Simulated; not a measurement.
# The cost of calculations on LiSr8Ti7O24

The system is a supercell of composition LiSr8Ti7O24 with a charge of −1 per cell. A run at the HSE06 level (40 atoms, 1×1×1 shifted k mesh) needed 2.9 min, on 7 threads of an Arm Neoverse V2.

Cell: 40 atoms, edges of 7.783 Å, angles of 90°, 11.79 Å³ per atom. Single points with forces, populations and analysis of states, computed with an electronic-structure code. Settings: a 1×1×1 shifted k mesh; no spin polarisation; symmetry off. Each one ran with 7 threads of an Arm Neoverse V2.

| Method | Basis | Gap (eV) | Largest force (eV/Å) | Wall time |
| --- | --- | --- | --- | --- |
| r²SCAN | PAW, 500 eV | 0.02 | 0.042 | 22 s |
| HSE06 | PAW, 420 eV | 0.42 | 0.270 | 2.9 min |

No ratio is drawn from the two times, since the runs differ in settings. At one k point in this cell, the results of HSE06 may be off.

The HSE06 run was launched with `dft run in.yaml --threads 7 --pin off --max-ram 13300MiB --runs-dir r --events-out ev --progress --plain`.

Each time is the wall time of a single run on a host shared with other jobs, which makes it rough. The times of the program are those of a development build of December 2026. Gaps lie between the cell's highest filled and lowest empty level on the k mesh. The 1×1×1 mesh is coarse, and a denser one would cost more. Results belong to these settings; their convergence is not shown here.
